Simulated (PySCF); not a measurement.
# C7H9NO: results and run times by method

C7H9NO (SMILES CCc1cccc[n+]1[O-]) has 18 atoms, and is taken here as neutral and with spin multiplicity 1. An NMR calculation at the WP04/pcSseg-1 level (198 basis functions) took 38 s in PySCF, on 1 thread of an Intel Xeon Platinum 8488C (Sapphire Rapids).

Neighbour distances: N–O 1.26 Å, C–N 1.35 to 1.36 Å, C–C 1.37 to 1.53 Å, C–H 1.08 to 1.09 Å. NMR calculations, run with PySCF 2.14.0 (with in-house routines). Settings: pcSseg-1 (198 functions); density fitting. Hardware for each run: 1 thread of an Intel Xeon Platinum 8488C (Sapphire Rapids).
- PBE (continuum solvent, methanol): 25 s; mean C shielding 78.6 ppm, mean H shielding 27.12 ppm, HOMO–LUMO gap 3.50 eV
- WP04 (continuum solvent, dimethylsulfoxide; also field gradients and fields on a grid): 38 s; mean C shielding 67.8 ppm, mean H shielding 27.51 ppm, HOMO–LUMO gap 4.41 eV

No cost ratio is given, since the runs differ in settings.

Each time is the wall time of a single run on a host shared with other jobs, which makes it rough. The results hold for the settings shown, and need not be converged.
